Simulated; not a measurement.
# C5H7Al: results and run times by method

C5H7Al has 13 atoms, and is taken here as neutral and with spin multiplicity 1. A run at the CCSD(T)/def2-SVP level (123 basis functions) finished in 16 s, on 2 threads of an Intel Xeon at 2.7 GHz.

Neighbour distances: Al–C 2.28 to 2.33 Å, C–C 1.42 to 1.44 Å, Al–H 1.61 Å, C–H 1.10 Å. Single points, run with an electronic-structure code. Each one ran with 2 threads of an Intel Xeon at 2.7 GHz.

| Method | Basis | Energy (hartree) | Correlation energy (hartree) | Wall time | Notes |
| --- | --- | --- | --- | --- | --- |
| MP2 | def2-TZVPP (295 functions) | −436.27294 | −0.90358 | 13 s | 10 frozen orbitals |
| CCSD(T) | def2-SVP (123 functions) | −435.89468 | −0.82057 | 16 s | 10 frozen orbitals |

No ratio is drawn from the two times, since the runs differ in settings.

Another geometry was used too. Neighbour distances: Al–C 2.34 to 2.36 Å, C–C 1.41 Å, Al–H 1.54 Å, C–H 1.08 Å. Single point, run with an electronic-structure code. Settings: def2-SVP (123 functions); no search from other starts. r²SCAN-D4 took 2.7 s on 2 threads of an Intel Xeon at 2.7 GHz. Result: energy −436.77653 hartree.

The CCSD(T)/def2-SVP run was launched with `dft run input.yaml --threads 2 --pin off --max-ram 4350MiB --events-out events.jsonl --progress --plain --runs-dir runs`.

Each time is the wall time of a single run on a shared host, where other jobs can slow it. The program was a development build of December 2026, and later builds may differ in speed. Unless noted, its times include a search for a lower state from other starts. Results belong to these settings; their convergence is not shown here.
